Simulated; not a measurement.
# The cost of calculations on CH4AlNOS

CH4AlNOS (SMILES NC(=S)[O][AlH2]) has 9 atoms, and is taken here as neutral and with spin multiplicity 1. A run at the CCSD(T)/def2-TZVPP level (233 basis functions) needed 66 s, on 4 threads of an Arm Neoverse V2. Every run below took under five minutes.

Neighbour distances include: C–S 1.64 Å, Al–O 1.71 Å, C–O 1.33 Å, C–N 1.35 Å. Single points, run with an electronic-structure code. Each run used 4 threads of an Arm Neoverse V2.

| Method | Basis | Energy (hartree) | Correlation energy (hartree) | HOMO–LUMO gap (eV) | Dipole (D) | Wall time | Notes |
| --- | --- | --- | --- | --- | --- | --- | --- |
| PBE-D4 | def2-TZVPP (233 functions) | −810.74895 | – | 2.27 | 4.90 | 1.8 s | also forces |
| r²SCAN-D4 | def2-TZVPP (233 functions) | −811.10282 | – | 2.79 | 5.13 | 3.7 s | also forces |
| B3LYP-D4 | def2-TZVPP (233 functions) | −811.29947 | – | 3.73 | 5.10 | 3.1 s | also forces |
| PBE0-D4 | def2-TZVPP (233 functions) | −810.80417 | – | 4.18 | – | 2.0 s |  |
| ωB97X-V | def2-TZVPP (233 functions) | −811.08552 | – | 8.40 | – | 5.5 s |  |
| B2PLYP | def2-TZVPP (233 functions) | −810.87653 | – | – | – | 3.9 s | 13 frozen orbitals |
| MP2 | def2-QZVPP (431 functions) | −810.03188 | −0.90930 | – | – | 12 s | 13 frozen orbitals |
| CCSD(T) | def2-TZVPP (233 functions) | −810.01132 | −0.91552 | – | – | 66 s | 13 frozen orbitals |

With matching settings and hardware, r²SCAN-D4/def2-TZVPP took about 2.1 times as long as PBE-D4/def2-TZVPP, and B3LYP-D4/def2-TZVPP about 1.8 times. No ratio to PBE-D4/def2-TZVPP is drawn for the other higher levels, since the runs differ in settings.

The CCSD(T)/def2-TZVPP run was launched with `dft run in.yaml --threads 4 --pin off --events-out ev --progress --plain --max-ram 10444MiB`.

Times are wall-clock times, each measured once on a host shared with other jobs, which makes it rough. The times of the program are those of a development build of December 2026. Unless noted, its times include a search for a lower state from other starts. The results hold for the settings shown, and need not be converged.
